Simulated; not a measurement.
What PBE and CCSD(T) cost for CHBrF

CHBrF has 4 atoms, and is taken here with a charge of +1 and with spin multiplicity 1. A run at the CCSD(T)/def2-TZVPP level (124 basis functions) needed 2.5 min, on 2 threads of an AMD EPYC 7571. Every run below took under five minutes.

Neighbour distances: C–F 1.25 Å, C–H 1.12 Å. No bond of normal length joins CHF and Br, which come within 2.29 Å. Single points, computed with an electronic-structure code. Settings: def2-TZVPP (124 functions). Hardware for each run: 2 threads of an AMD EPYC 7571.

Method     Energy (hartree)  Correlation energy (hartree)  HOMO–LUMO gap (eV)  Wall time  Notes
PBE-D4     −2711.66990       –                             –                   12 s
r²SCAN-D4  −2712.10229       –                             –                   16 s
B3LYP-D4   −2712.21507       –                             –                   5.5 s
PBE0-D4    −2711.73112       –                             2.10                3.7 s
ωB97M-V    −2711.98003       –                             –                   20 s
CCSD(T)    −2710.51875       −0.74966                      –                   2.5 min    11 frozen orbitals

At the same numerical settings on the same kind of machine, r²SCAN-D4 took about 1.3 times as long as PBE-D4, ωB97M-V about 1.7 times and CCSD(T) about 13 times. The T1 diagnostic reaches 0.074, so coupled cluster is less dependable here than usual.

The CCSD(T) run was launched with:
    dft run in.yaml --threads 2 --pin off --events-out ev --progress --plain --max-ram 4352MiB

Each time is the wall time of a single run on a shared host, where other jobs can slow it. The times of the program are those of a development build of December 2026. Unless noted, its times include a search for a lower state from other starts. The results hold for the settings shown, and need not be converged.
